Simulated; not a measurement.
# What PBE and r²SCAN cost for AlSi2N

The system is a crystal of composition AlSi2N. A run at the r²SCAN level (8 atoms, 10×6×6 k mesh) finished in 97 s, on 1 thread of an Intel Xeon at 2.5 GHz (Skylake/Cascade Lake). Every run below took under ten minutes.

Cell: 8 atoms, space group Pmn2_1, edges of 3.495, 7.072 and 4.846 Å, angles of 90°, 14.97 Å³ per atom. Single points with forces and stress, run with an electronic-structure code. Settings: a 10×6×6 k mesh; no spin polarisation. Hardware for each run: 1 thread of an Intel Xeon at 2.5 GHz (Skylake/Cascade Lake).
- PBE (plane waves to 420 eV with PAW; also bands on a path, DOS, Bader charges, populations and fields on a grid): 8.9 min; no gap, pressure 0.0 GPa, largest force 0.012 eV/Å
- r²SCAN (plane waves to 500 eV with PAW): 97 s; no gap, pressure −2.1 GPa, largest force 0.164 eV/Å

No cost ratio is given, since the runs differ in settings.

The r²SCAN run was launched with `dft run input.yaml --threads 1 --pin off --max-ram 2560MiB --backend cpu --events-out ev --progress --plain --runs-dir out`.

Times are wall-clock times, each measured once on a shared host, where other jobs can slow it. The program was a development build of December 2026, and later builds may differ in speed. Results belong to these settings; their convergence is not shown here.
